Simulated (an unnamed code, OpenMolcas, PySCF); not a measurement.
# The cost of calculations on C2H2Cl2

C2H2Cl2 has 6 atoms, and is taken here with a charge of −1 and with spin multiplicity 2. A run at the CCSD(T)/def2-SVPD level (110 basis functions) needed 3.9 min in the unnamed code, on 1 thread of an Arm Neoverse V1.

Neighbour distances: C–Cl 1.71 Å, C–C 1.32 Å, C–H 1.08 Å. Single points, run with the unnamed code. Settings: def2-SVPD (110 functions); unrestricted. Each one ran with 1 thread of an Arm Neoverse V1.

| Method | Energy (hartree) | Correlation energy (hartree) | Wall time | Notes |
| --- | --- | --- | --- | --- |
| BLYP | −997.36626 | – | 44 s |  |
| PBE | −996.93638 | – | 43 s |  |
| r²SCAN | −997.30135 | – | 83 s |  |
| HF | −995.45960 | – | 39 s |  |
| B3LYP | −997.43870 | – | 83 s |  |
| BHLYP | −997.35332 | – | 21 s |  |
| PBE0 | −997.01392 | – | 43 s |  |
| B2PLYP | −997.03047 | – | 26 s | 12 frozen orbitals |
| MP2 | −996.03439 | −0.57479 | 57 s | 12 frozen orbitals |
| CCSD(T) | −996.09424 | −0.63464 | 3.9 min | 12 frozen orbitals |

No ratio to PBE is drawn for the higher levels, because of different settings or searches for a lower state. The highest filled level lies above zero in at least one run, where the extra charge is then held only by the finite basis. MP2 gives 91 % of the correlation energy of CCSD(T).

The geometry is the same as above. Single points, computed with PySCF 2.14.0. Settings: def2-SVPD (110 functions); unrestricted. Each one ran with 1 thread of an Arm Neoverse V1.

| Method | Energy (hartree) | Notes |
| --- | --- | --- |
| PBE | −996.93638 |  |
| r²SCAN | −997.30134 |  |
| PBE0 | −997.01392 |  |
| B2PLYP | −997.03047 | 12 frozen orbitals |

The highest filled level lies above zero in at least one run, where the extra charge is then held only by the finite basis.

The geometry is the same as above. Single points, computed with OpenMolcas 26.06. Settings: def2-SVPD (110 functions); unrestricted. Each one ran with 1 thread of an Arm Neoverse V1.

| Method | Energy (hartree) |
| --- | --- |
| PBE | −996.93274 |
| r²SCAN | −997.30133 |
| HF | −995.45960 |
| PBE0 | −997.01392 |

The highest filled level lies above zero in at least one run, where the extra charge is then held only by the finite basis.

The CCSD(T) run was launched with `dft run in.yaml --threads 1 --pin off --max-ram 3480MiB --events-out events.jsonl --progress --plain --runs-dir runs`.

Times are wall-clock times, each measured once on a shared host, where other jobs can slow it. The times of the unnamed code are those of a development build of December 2026. Unless noted, its times include a search for a lower state from other starts. The results hold for the settings shown, and need not be converged.
